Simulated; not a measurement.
The cost of calculations on AlSiNH7

AlSiNH7 has 10 atoms, and is taken here with a charge of +1 and with spin multiplicity 1. A run at the CCSD(T)/def2-TZVPP level (213 basis functions) needed 48 s, on 2 threads of an Arm Neoverse V2. Every run below took under a minute.

Neighbour distances include: Si–N 1.86 Å, Al–N 1.96 Å, Si–H 1.47 to 1.48 Å, Al–H 1.56 Å. Single points, run with an electronic-structure code. Settings: def2-TZVPP (213 functions). Each one ran with 2 threads of an Arm Neoverse V2.

Method     Energy (hartree)  Correlation energy (hartree)  HOMO–LUMO gap (eV)  Wall time  Notes
PBE-D4     −590.33182        –                             –                   2.3 s
r²SCAN-D4  −590.61070        –                             –                   4.4 s
B3LYP-D4   −590.76393        –                             –                   2.7 s
PBE0-D4    −590.39548        –                             7.31                3.2 s
ωB97M-V    −590.62262        –                             –                   10 s
CCSD(T)    −589.70962        −0.47945                      –                   48 s       11 frozen orbitals

At the same numerical settings on the same kind of machine, r²SCAN-D4 took about 1.9 times as long as PBE-D4, ωB97M-V about 4.3 times and CCSD(T) about 21 times.

The CCSD(T) run was launched with:
    dft run in.yaml --threads 2 --pin off --events-out ev --progress --plain --max-ram 4352MiB

Each time is the wall time of a single run on a shared host, where other jobs can slow it. The times of the program are those of a development build of December 2026. Unless noted, its times include a search for a lower state from other starts. Results belong to these settings; their convergence is not shown here.
